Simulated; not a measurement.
How long does r²SCAN take for C2H3FZn?

C2H3FZn has 7 atoms, and is taken here as neutral and with spin multiplicity 3, which need not be its ground state. A run at the r²SCAN-D4/def2-SVP level (88 basis functions) finished in 6.6 s, on 2 threads of an AMD EPYC (Zen 3). Every run below took under a minute.

Neighbour distances: Zn–F 1.85 Å, C–C 1.30 Å, C–H 1.07 to 1.09 Å. No bond of normal length joins C2H3 and ZnF, which come within 2.59 Å. Single points, computed with an electronic-structure code. Settings: unrestricted. Hardware for each run: 2 threads of an AMD EPYC (Zen 3).

Method     Basis                    Energy (hartree)  Wall time  Notes
r²SCAN-D4  def2-SVP (88 functions)  −1956.62834       6.6 s      no search from other starts
HF         STO-3G (36 functions)    −1931.93442       29 s

No ratio is drawn from the two times, since the runs differ in settings. ⟨S²⟩ of the unrestricted determinant reaches 3.11, against 2.00 for a pure spin state.

The r²SCAN-D4/def2-SVP run was launched with:
    dft run input.yaml --threads 2 --pin off --max-ram 4350MiB --events-out events.jsonl --progress --plain --runs-dir runs

Times are wall-clock times, each measured once on a shared host, where other jobs can slow it. The times of the program are those of a development build of December 2026. Unless noted, its times include a search for a lower state from other starts. Results belong to these settings; their convergence is not shown here.
